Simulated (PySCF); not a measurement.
# C2CeN2: results and run times by method

C2CeN2 has 5 atoms, and is taken here with a charge of +1 and with spin multiplicity 1. A run at the B3LYP level (89 basis functions) needed 3.4 s in PySCF, on 2 threads of an Arm Neoverse V1, building on an earlier run.

Neighbour distances: Ce–C 2.36 Å, C–N 1.17 Å. Single points with forces, computed with PySCF 2.14.0. Settings: Ce lcecp-1-SVP with ECP47, C def2-SVP, N def2-SVP (89 functions); density fitting; one f electron in the core, outside the multiplicity; started from an earlier run. Each run used 2 threads of an Arm Neoverse V1.

| Method | Energy (hartree) | HOMO–LUMO gap (eV) | Wall time |
| --- | --- | --- | --- |
| B3LYP | −217.52284 | 5.02 | 3.4 s |
| ωB97X | −217.45329 | 10.09 | 4.4 s |

No cost ratio is given, because of a start from an earlier run.

The B3LYP run was launched with `OMP_NUM_THREADS=2 python run.py`.

Times are wall-clock times, each measured once on a host shared with other jobs, which makes it rough. Results belong to these settings; their convergence is not shown here.
